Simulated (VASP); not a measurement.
# PaAl3 at 3 levels of theory: results, times and hardware

The system is a crystal of composition PaAl3. A run at the r²SCAN level (4 atoms, 8×8×8 k mesh) took 20 min in VASP, with 1 MPI rank on an AMD EPYC (Zen 3).

Cell: 4 atoms, space group Pm-3m, edges of 4.307 Å, angles of 90°, 19.97 Å³ per atom. Single points with populations, run with VASP 6.6.1. Settings: an 8×8×8 k mesh; spin-polarised.

| Method | Basis | Gap (eV) | Pressure (GPa) | Wall time | Hardware |
| --- | --- | --- | --- | --- | --- |
| LDA | PAW (Al, Pa), 500 eV | none | −4.1 | 2.2 min | 1 MPI rank, AMD EPYC (Zen 3) |
| PBE | PAW (Al, Pa), 500 eV | none | −0.1 | 63 s | 1 MPI rank, AMD EPYC (Zen 5) |
| r²SCAN | PAW (Al, Pa), 800 eV | none | −1.4 | 20 min | 1 MPI rank, AMD EPYC (Zen 3) |

No ratio to PBE is drawn for r²SCAN, since the runs differ in hardware and settings. The time of r²SCAN includes a first step with PBE, which took 4.6 min.

Each step of the r²SCAN run was launched with `mpirun -np 1 vasp_std > vasp.out`.

Times are wall-clock times, each measured once on a host shared with other jobs, which makes it rough. Results belong to these settings; their convergence is not shown here.
